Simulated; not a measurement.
# How long does CCSD(T) take for SiNH4F3?

SiNH4F3 has 9 atoms, and is taken here as neutral and with spin multiplicity 1. A run at the CCSD(T)/def2-TZVPP level (222 basis functions) finished in 14 s, on one NVIDIA H100 GPU and 5 threads of an AMD EPYC 7R13 (Zen 3).

Neighbour distances: Si–F 1.61 Å, Si–N 2.11 Å, Si–H 1.48 Å, N–H 1.01 Å. The geometry need not be a minimum. Single points, run with an electronic-structure code.

| Method | Basis | Energy (hartree) | Correlation energy (hartree) | HOMO–LUMO gap (eV) | Wall time | Hardware | Notes |
| --- | --- | --- | --- | --- | --- | --- | --- |
| BLYP-D4 | def2-TZVPP (222 functions) | −646.52927 | – | – | 2.2 s | 5 threads, AMD EPYC 7R13 (Zen 3) |  |
| PBE-D4 | def2-TZVPP (222 functions) | −646.06330 | – | – | 1.9 s | 5 threads, AMD EPYC 7R13 (Zen 3) |  |
| B97M-V | def2-TZVPP (222 functions) | −646.37527 | – | – | 5.5 s | 5 threads, AMD EPYC 7R13 (Zen 3) |  |
| r²SCAN-D4 | def2-TZVPP (222 functions) | −646.39255 | – | – | 3.7 s | 5 threads, AMD EPYC 7R13 (Zen 3) |  |
| B3LYP-D4 | def2-TZVPP (222 functions) | −646.59986 | – | – | 2.6 s | 5 threads, AMD EPYC 7R13 (Zen 3) |  |
| PBE0-D4 | def2-TZVPP (222 functions) | −646.09668 | – | 8.93 | 3.0 s | 5 threads, AMD EPYC 7R13 (Zen 3) |  |
| ωB97M-V | def2-TZVPP (222 functions) | −646.45287 | – | – | 6.5 s | 5 threads, AMD EPYC 7R13 (Zen 3) |  |
| B2PLYP | def2-TZVPP (222 functions) | −646.25138 | – | – | 6.0 s | 5 threads, AMD EPYC 7R13 (Zen 3) | 9 frozen orbitals |
| MP2 | def2-QZVPP (418 functions) | −645.65445 | −1.21120 | – | 14 s | 1 × NVIDIA H100 + 5 threads, AMD EPYC 7R13 (Zen 3) | 9 frozen orbitals |
| RPA@PBE | def2-TZVPP (222 functions) | −646.05162 | −1.70128 | – | 4.7 s | 5 threads, AMD EPYC 7R13 (Zen 3) | 9 frozen orbitals |
| CCSD(T) | def2-TZVPP (222 functions) | −645.57756 | −1.16114 | – | 14 s | 1 × NVIDIA H100 + 5 threads, AMD EPYC 7R13 (Zen 3) | 9 frozen orbitals |

No ratio to PBE-D4/def2-TZVPP is drawn for the higher levels, because of different hardware or settings or possibly different loads on the hosts. A busy host probably lengthened several of these runs.

Neighbour distances at the start: Si–F 1.61 Å, Si–N 2.10 Å, Si–H 1.48 Å, N–H 1.01 Å. Geometry optimisation, computed with an electronic-structure code. Settings: def2-TZVP (185 functions). PBE0-D4 took 22 s on one NVIDIA H100 GPU and 5 threads of an AMD EPYC 7R13 (Zen 3). Result: energy −646.09393 hartree, dipole 4.66 D.

A busy host probably lengthened the run of PBE0-D4.

The CCSD(T)/def2-TZVPP run was launched with `dft run in.yaml --threads 5 --pin off --events-out ev --progress --plain --max-ram 66560MiB --backend cuda --devices 0, --max-vram 37GiB`.

Times are wall-clock times, each measured once on a host shared with other jobs, which makes it rough. Other jobs may have used the GPU too. The times of the program are those of a development build of December 2026. Unless noted, its times include a search for a lower state from other starts. Results belong to these settings; their convergence is not shown here.
